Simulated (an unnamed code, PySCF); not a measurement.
# C5H12FN: results and run times by method

C5H12FN (SMILES CCC(CN)CF) has 19 atoms, and is taken here as neutral and with spin multiplicity 1. A run at the CCSD(T)/def2-SVP level (158 basis functions) finished in 41 s in the unnamed code, on 4 threads of an Arm Neoverse V2.

Neighbour distances include: C–F 1.38 Å, C–N 1.46 Å, C–C 1.52 to 1.54 Å, N–H 1.01 to 1.02 Å. NMR calculations, computed with PySCF 2.14.0 (with in-house routines). Settings: pcSseg-1 (179 functions); density fitting. Each one ran with 1 thread of an Arm Neoverse V1.

| Method | Mean C shielding (ppm) | Mean H shielding (ppm) | HOMO–LUMO gap (eV) |
| --- | --- | --- | --- |
| BLYP | 132.7 | 29.68 | 5.71 |
| PBE0 | 145.2 | 29.70 | 8.26 |

Another geometry was used too. Neighbour distances include: C–F 1.38 Å, C–N 1.45 Å, C–C 1.52 to 1.53 Å, N–H 1.02 Å. Single points, computed with the unnamed code. Each one ran with 4 threads of an Arm Neoverse V2.

| Method | Basis | Energy (hartree) | Correlation energy (hartree) | Wall time | Notes |
| --- | --- | --- | --- | --- | --- |
| MP2 | def2-TZVPP (385 functions) | −351.68541 | −1.33928 | 8.7 s | 7 frozen orbitals |
| CCSD(T) | def2-SVP (158 functions) | −351.12722 | −1.18273 | 41 s | 7 frozen orbitals |

No cost ratio is given, since the runs differ in settings.

Another geometry was used too. Neighbour distances include: C–F 1.37 Å, C–N 1.45 Å, C–C 1.52 to 1.55 Å, N–H 1.01 Å. Single point, computed with the unnamed code. Settings: def2-SVP (158 functions); no search from other starts. r²SCAN-D4 took 1.9 s on 4 threads of an Arm Neoverse V2. Result: energy −351.88045 hartree.

The CCSD(T)/def2-SVP run was launched with `dft run input.yaml --threads 4 --pin off --max-ram 7830MiB --events-out events.jsonl --progress --plain --runs-dir runs`.

Times are wall-clock times, each measured once on a shared host, where other jobs can slow it. The times of the unnamed code are those of a development build of December 2026. Unless noted, its times include a search for a lower state from other starts. The results hold for the settings shown, and need not be converged.
